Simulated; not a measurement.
# BaTa2Bi2O9 at 2 levels of theory: results, times and hardware

The system is a crystal of composition BaTa2Bi2O9. A relaxation of cell and atoms at the r²SCAN level (14 atoms, 5×5×5 k mesh) finished in 2.6 min, on 2 threads of an Arm Neoverse V1, building on an earlier run.

Starting cell: 14 atoms, space group I4/mmm, edges of 3.922, 3.922 and 13.075 Å, angles of 81.4°, 81.4° and 90°, 14.04 Å³ per atom. Relaxation of cell and atoms, computed with an electronic-structure code. Further output: DOS, populations and fields on a grid. Settings: plane waves to 500 eV with PAW; a 5×5×5 k mesh; no spin polarisation; started from an earlier run. r²SCAN took 2.6 min on 2 threads of an Arm Neoverse V1. Result: relaxed volume 13.70 Å³/atom, gap 2.67 eV.

Starting cell: 14 atoms, space group I4/mmm, edges of 13.091 Å, angles of 162.7°, 162.7° and 24.5°, 14.09 Å³ per atom. Relaxation of cell and atoms, computed with an electronic-structure code. Settings: plane waves to 420 eV with PAW; an 8×8×8 k mesh; no spin polarisation. PBE-D3(BJ) took 3.1 min on 2 threads of an Arm Neoverse V2. Result: relaxed volume 13.84 Å³/atom, gap 2.20 eV.

The r²SCAN run was launched with `dft run input.yaml --threads 2 --pin off --max-ram 3584MiB --backend cpu --events-out ev --progress --plain --runs-dir out`.

Each time is the wall time of a single run on a shared host, where other jobs can slow it. The program was a development build of December 2026, and later builds may differ in speed. Gaps are read on the k mesh, which can miss the band edges. Results belong to these settings; their convergence is not shown here.
